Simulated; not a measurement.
The cost of calculations on CH7OSbSi

CH7OSbSi (SMILES [SiH3]C[O][SbH2]) has 11 atoms, and is taken here as neutral and with spin multiplicity 1. A run at the CCSD(T)/def2-TZVPP level (252 basis functions) finished in 4.1 min, on 4 threads of an Arm Neoverse V1. Every run below took under five minutes.

Neighbour distances include: Sb–O 1.98 Å, Si–C 1.89 Å, C–O 1.42 Å, Sb–H 1.71 to 1.72 Å. Single points, computed with an electronic-structure code. Settings: core potential. Each one ran with 4 threads of an Arm Neoverse V1.

Method     Basis                       Energy (hartree)  Correlation energy (hartree)  HOMO–LUMO gap (eV)  Dipole (D)  Wall time  Notes
PBE-D4     def2-TZVPP (252 functions)  −647.01952        –                             3.77                1.39        2.9 s      also forces
r²SCAN-D4  def2-TZVPP (252 functions)  −647.31460        –                             4.29                1.40        6.0 s      also forces
B3LYP-D4   def2-TZVPP (252 functions)  −647.43749        –                             5.52                1.54        6.0 s      also forces
PBE0-D4    def2-TZVPP (252 functions)  −647.06529        –                             5.95                –           3.5 s
ωB97X-V    def2-TZVPP (252 functions)  −647.20950        –                             10.24               –           9.0 s
B2PLYP     def2-TZVPP (252 functions)  −646.88770        –                             –                   –           7.0 s      11 frozen orbitals
MP2        def2-QZVPP (476 functions)  −646.21668        −1.17669                      –                   –           25 s       11 frozen orbitals
CCSD(T)    def2-TZVPP (252 functions)  −645.98692        −0.96467                      –                   –           4.1 min    11 frozen orbitals

At the same numerical settings on the same kind of machine, r²SCAN-D4/def2-TZVPP took about 2.1 times as long as PBE-D4/def2-TZVPP, and B3LYP-D4/def2-TZVPP about 2.1 times. No ratio to PBE-D4/def2-TZVPP is drawn for the other higher levels, since the runs differ in settings.

The CCSD(T)/def2-TZVPP run was launched with:
    dft run in.yaml --threads 4 --pin off --events-out ev --progress --plain --max-ram 10444MiB

Each time is the wall time of a single run on a shared host, where other jobs can slow it. The times of the program are those of a development build of December 2026. Unless noted, its times include a search for a lower state from other starts. Results belong to these settings; their convergence is not shown here.
